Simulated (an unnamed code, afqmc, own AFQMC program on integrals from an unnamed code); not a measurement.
# How long does CCSD(T) take for AlP?

AlP has 2 atoms, and is taken here as neutral and with spin multiplicity 3, which need not be its ground state. A run at the CCSD(T)/def2-QZVPP level (140 basis functions) finished in 17 s in the unnamed code, on one NVIDIA H100 GPU and 2 threads of an AMD EPYC 7R13 (Zen 3).

Neighbour distances: Al–P 2.07 Å. Single points, run with the unnamed code.

| Method | Basis | Energy (hartree) | Correlation energy (hartree) | Wall time | Hardware | Notes |
| --- | --- | --- | --- | --- | --- | --- |
| PBE | 6-31G (26 functions) | −583.34409 | – | 2.5 s | 1 thread, Arm Neoverse N1 | unrestricted |
| B97M-V | 6-31G (26 functions) | −583.49023 | – | 12 s | 1 thread, Arm Neoverse N1 | unrestricted |
| r²SCAN | 6-31G (26 functions) | −583.58129 | – | 6.5 s | 1 thread, Arm Neoverse N1 | unrestricted |
| HF | 6-31G (26 functions) | −582.52546 | – | 1.2 s | 1 thread, Arm Neoverse N1 | unrestricted |
| HSE06 | 6-31G (26 functions) | −583.37916 | – | 3.5 s | 1 thread, Arm Neoverse N1 | unrestricted |
| PBE0 | 6-31G (26 functions) | −583.39134 | – | 1.4 s | 1 thread, Arm Neoverse N1 | unrestricted |
| ωB97M-V | 6-31G (26 functions) | −583.59606 | – | 7.5 s | 1 thread, Arm Neoverse N1 | unrestricted |
| B2PLYP | 6-31G (26 functions) | −583.35921 | – | 1.7 s | 1 thread, Arm Neoverse N1 | 10 frozen orbitals; unrestricted |
| MP2 | cc-pVDZ (36 functions) | −582.72562 | −0.13914 | 3.3 s | 1 thread, Arm Neoverse N1 | 10 frozen orbitals; restricted open-shell |
| RPA@PBE | 6-31G (26 functions) | −582.65511 | −0.14380 | 4.2 s | 1 thread, Arm Neoverse N1 | 10 frozen orbitals; unrestricted |
| CCSD(T) | 6-31G (26 functions) | −582.61199 | −0.08674 | 3.8 s | 1 thread, Arm Neoverse N1 | 10 frozen orbitals; unrestricted |
| CCSD(T) | def2-QZVPP (140 functions) | −582.83588 | −0.21568 | 17 s | 1 × NVIDIA H100 + 2 threads, AMD EPYC 7R13 (Zen 3) | 10 frozen orbitals; unrestricted |
| CCSDT(Q) | 6-31G (26 functions) | −582.61333 | −0.08808 | 8.5 s | 1 thread, Arm Neoverse N1 | 10 frozen orbitals; unrestricted |
| CCSDTQ | 6-31G (26 functions) | −582.61327 | −0.08801 | 39 s | 1 thread, Arm Neoverse N1 | 10 frozen orbitals; unrestricted |
| full CI | 6-31G (26 functions) | −582.61326 | – | 12 s | 1 thread, Arm Neoverse N1 | 10 frozen orbitals; restricted open-shell |

No ratio to PBE/6-31G is drawn for the higher levels, because of different hardware or settings or searches for a lower state. ⟨S²⟩ of the unrestricted determinant reaches 2.18, against 2.00 for a pure spin state. CCSDTQ/6-31G lies 1.28 millihartree below CCSD(T)/6-31G.

Another geometry was used too. Neighbour distances: Al–P 2.21 Å. The geometry need not be a minimum. Single points, computed with afqmc (an in-house AFQMC program). Settings: unrestricted; 8 correlated electrons; integrals made beforehand.

| Method | Basis | Energy (hartree) | Hardware | Notes |
| --- | --- | --- | --- | --- |
| AFQMC/HF | 6-31G (26 functions) | −582.62373 | 1 × NVIDIA H100 + 2 threads, AMD EPYC 7R13 (Zen 3) | phaseless, with the HF trial state; statistical error 0.78 millihartree |
| AFQMC/HF | cc-pVDZ (36 functions) | −582.76476 | 1 thread, Arm Neoverse V1 | phaseless, with the HF trial state; statistical error 1.12 millihartree |

The geometry is the same as just above. Single points, run with the unnamed code.

| Method | Basis | Energy (hartree) | Wall time | Hardware | Notes |
| --- | --- | --- | --- | --- | --- |
| PBE | cc-pVTZ (68 functions) | −583.42890 | 3.3 s | 1 thread, Arm Neoverse V2 | unrestricted |
| MRCISD+Q(4,4) | 6-31G (26 functions) | −582.61280 | 1.8 s | 1 thread, Arm Neoverse V1 | frozen core; restricted open-shell |

No cost ratio is given, since the runs differ in hardware and settings.

The CCSD(T)/def2-QZVPP run was launched with `dft run in.yaml --threads 2 --pin off --events-out ev --progress --plain --max-ram 24576MiB --backend cuda --devices 0, --max-vram 18GiB`.

Times are wall-clock times, each measured once on a shared host, where other jobs can slow it. Other jobs may have used the GPU too. The times of the unnamed code are those of a development build of December 2026. Unless noted, its times include a search for a lower state from other starts. Results belong to these settings; their convergence is not shown here.
